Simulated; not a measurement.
# Timings for WC: PBE and r²SCAN

The system is a crystal of composition WC. A run at the r²SCAN level (4 atoms, 12×12×8 k mesh) finished in 11 s, on 1 thread of an Arm Neoverse V2. Every run below took under a minute.

Cell: 4 atoms, space group P6_3/mmc, edges of 2.942, 2.942 and 5.518 Å, angles of 90°, 90° and 120°, 10.34 Å³ per atom. Single points with forces and stress, computed with an electronic-structure code. Settings: a 12×12×8 k mesh; no spin polarisation. Each run used 1 thread of an Arm Neoverse V2.
- PBE (plane waves to 420 eV with PAW; also bands on a path, DOS, Bader charges, populations and fields on a grid): 39 s; no gap, pressure 0.0 GPa
- r²SCAN (plane waves to 500 eV with PAW): 11 s; no gap, pressure −4.2 GPa

No ratio is drawn from the two times, since the runs differ in settings.

The r²SCAN run was launched with `dft run input.yaml --threads 1 --pin off --max-ram 2560MiB --backend cpu --events-out ev --progress --plain --runs-dir out`.

Each time is the wall time of a single run on a host shared with other jobs, which makes it rough. The program was a development build of December 2026, and later builds may differ in speed. Results belong to these settings; their convergence is not shown here.
